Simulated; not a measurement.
# Au3S at 9 levels of theory: results, times and hardware

Au3S has 4 atoms, and is taken here with a charge of +1 and with spin multiplicity 1. A run at the CCSD(T)/def2-TZVP level (157 basis functions) took 99 s, on 4 threads of an Arm Neoverse V2, building on an earlier run. Every run below took under five minutes.

Neighbour distances: Au–Au 3.39 to 3.40 Å, Au–S 2.27 Å. Single points, computed with an electronic-structure code. Settings: def2-TZVP (157 functions); no search from other starts; core potential; started from an earlier run. Each run used 4 threads of an Arm Neoverse V2.

| Method | Energy (hartree) | Correlation energy (hartree) | HOMO–LUMO gap (eV) | Wall time | Notes |
| --- | --- | --- | --- | --- | --- |
| LDA | −803.27472 | – | 2.21 | 0.85 s |  |
| BLYP-D4 | −805.19004 | – | 2.18 | 1.6 s |  |
| r²SCAN-D4 | −805.36717 | – | 2.69 | 3.6 s |  |
| LC-ωPBE | −805.13720 | – | 8.90 | 2.0 s |  |
| PBE0-D4 | −805.07175 | – | 4.30 | 2.0 s |  |
| ωB97X-V | −805.04348 | – | 8.47 | 6.0 s |  |
| B2PLYP | −804.50247 | – | – | 3.7 s | 5 frozen orbitals |
| RPA@PBE | −803.52614 | −1.86844 | – | 3.5 s | 5 frozen orbitals |
| CCSD(T) | −803.12564 | −1.36512 | – | 99 s | 5 frozen orbitals |

No ratio to LDA is drawn for the higher levels, because of a start from an earlier run.

The CCSD(T) run was launched with `dft run in.yaml --threads 4 --pin off --events-out ev --progress --plain --max-ram 3916MiB`.

Times are wall-clock times, each measured once on a host shared with other jobs, which makes it rough. The times of the program are those of a development build of December 2026. Results belong to these settings; their convergence is not shown here.
